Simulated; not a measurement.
# What r²SCAN and PBE0 cost for Ga2N2H3Br

Ga2N2H3Br (SMILES [NH2][Ga]([Br])[NH][Ga]) has 8 atoms, and is taken here as neutral and with spin multiplicity 3, which need not be its ground state. A run at the PBE0/def2-SVPD level (181 basis functions) needed 48 s, on 2 threads of an Intel Xeon at 2.5 GHz (Skylake/Cascade Lake).

Neighbour distances: Ga–Br 2.31 Å, Ga–N 1.80 to 1.90 Å, N–H 1.01 to 1.02 Å. Single point, computed with an electronic-structure code. Settings: def2-SVPD (181 functions); unrestricted. PBE0 took 48 s on 2 threads of an Intel Xeon at 2.5 GHz (Skylake/Cascade Lake). Result: energy −6533.38654 hartree.

Another geometry was used too. Neighbour distances: Ga–Br 2.28 Å, Ga–N 1.84 to 1.96 Å, N–H 1.01 to 1.02 Å. Single point, run with an electronic-structure code. Settings: def2-SVP (139 functions); unrestricted; no search from other starts. r²SCAN-D4 took 13 s on 2 threads of an Intel Xeon at 2.5 GHz (Skylake/Cascade Lake). Result: energy −6534.21366 hartree.

The PBE0/def2-SVPD run was launched with `dft run input.yaml --threads 2 --pin off --max-ram 4350MiB --events-out events.jsonl --progress --plain --runs-dir runs`.

Each time is the wall time of a single run on a host shared with other jobs, which makes it rough. The program was a development build of December 2026, and later builds may differ in speed. Unless noted, its times include a search for a lower state from other starts. Results belong to these settings; their convergence is not shown here.
